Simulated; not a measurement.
# How long does CCSD(T) take for CH3OSi?

CH3OSi has 6 atoms, and is taken here as neutral and with spin multiplicity 2. A run at the CCSD(T)/def2-TZVPP level (146 basis functions) needed 18 s, on 2 threads of an AMD EPYC 9R45 (Zen 5). Every run below took under a minute.

Neighbour distances: Si–C 1.89 Å, C–O 1.42 Å, O–H 0.96 Å, C–H 1.11 Å. Single points, run with an electronic-structure code. Settings: def2-TZVPP (146 functions); unrestricted. Each one ran with 2 threads of an AMD EPYC 9R45 (Zen 5).
- PBE-D4: 1.6 s; energy −404.29893 hartree
- r²SCAN-D4: 2.9 s; energy −404.48339 hartree
- B3LYP-D4: 2.2 s; energy −404.60500 hartree
- PBE0-D4: 2.8 s; energy −404.32766 hartree
- ωB97M-V: 8.0 s; energy −404.51160 hartree
- CCSD(T) (7 frozen orbitals): 18 s; energy −403.91203 hartree, correlation energy −0.53927 hartree

No ratio to PBE-D4 is drawn for the higher levels, because of different settings or searches for a lower state.

The CCSD(T) run was launched with `dft run in.yaml --threads 2 --pin off --events-out ev --progress --plain --max-ram 4352MiB`.

Times are wall-clock times, each measured once on a shared host, where other jobs can slow it. The times of the program are those of a development build of December 2026. Unless noted, its times include a search for a lower state from other starts. The results hold for the settings shown, and need not be converged.
